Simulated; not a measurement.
# How long does r²SCAN take for Ca3Al2N4?

The system is a crystal of composition Ca3Al2N4. A run at the r²SCAN level (18 atoms, 5×5×5 k mesh) took 88 s, on 1 thread of an Intel Xeon Platinum 8375C (Ice Lake). Every run below took under five minutes.

Cell: 18 atoms, space group C2/c, edges of 6.707, 6.707 and 5.496 Å, angles of 91.7°, 91.7° and 75.8°, 13.30 Å³ per atom. Single points with forces and stress, run with an electronic-structure code. Settings: no spin polarisation.

| Method | Basis | k mesh | Gap (eV) | Pressure (GPa) | Largest force (eV/Å) | Wall time | Hardware | Notes |
| --- | --- | --- | --- | --- | --- | --- | --- | --- |
| PBE | PAW, 420 eV | 4×4×4 | 2.50 | 2.3 | 0.282 | 27 s | 1 thread, Arm Neoverse V1 |  |
| r²SCAN | PAW, 500 eV | 5×5×5 | 2.93 | −0.5 | 0.056 | 88 s | 1 thread, Intel Xeon Platinum 8375C (Ice Lake) | also populations and field gradients |

No ratio is drawn from the two times, since the runs differ in hardware and settings.

The r²SCAN run was launched with `dft run input.yaml --threads 1 --pin off --max-ram 2560MiB --backend cpu --events-out ev --progress --plain --runs-dir out`.

Each time is the wall time of a single run on a shared host, where other jobs can slow it. The program was a development build of December 2026, and later builds may differ in speed. Gaps are read on the k mesh, which can miss the band edges. The results hold for the settings shown, and need not be converged.
